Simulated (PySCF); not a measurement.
# C4H2F4O3: results and run times by method

C4H2F4O3 (SMILES O=C1OC(OC(F)(F)F)C1F) has 13 atoms, and is taken here as neutral and with spin multiplicity 1. A TDDFT calculation at the PBE0/def2-SVPD level (257 basis functions) finished in 71 s in PySCF, on 1 thread of an Arm Neoverse V2. Every run below took under five minutes.

Neighbour distances: C–F 1.32 to 1.35 Å, C–O 1.18 to 1.43 Å, C–C 1.54 Å, C–H 1.09 to 1.10 Å. TDDFT calculations with polarisability, computed with PySCF 2.14.0 (with in-house routines). Settings: def2-SVPD (257 functions); density fitting. Each one ran with 1 thread of an Arm Neoverse V2.
- PBE0 (6 singlets and 2 triplets; also fields on a grid): 71 s; lowest singlet excitation 5.56 eV, HOMO–LUMO gap 7.75 eV
- WP04 (1 singlet and 2 triplets): 40 s; lowest singlet excitation 5.56 eV, HOMO–LUMO gap 6.60 eV

No cost ratio is given, since the runs differ in settings.

Times are wall-clock times, each measured once on a host shared with other jobs, which makes it rough. The results hold for the settings shown, and need not be converged.
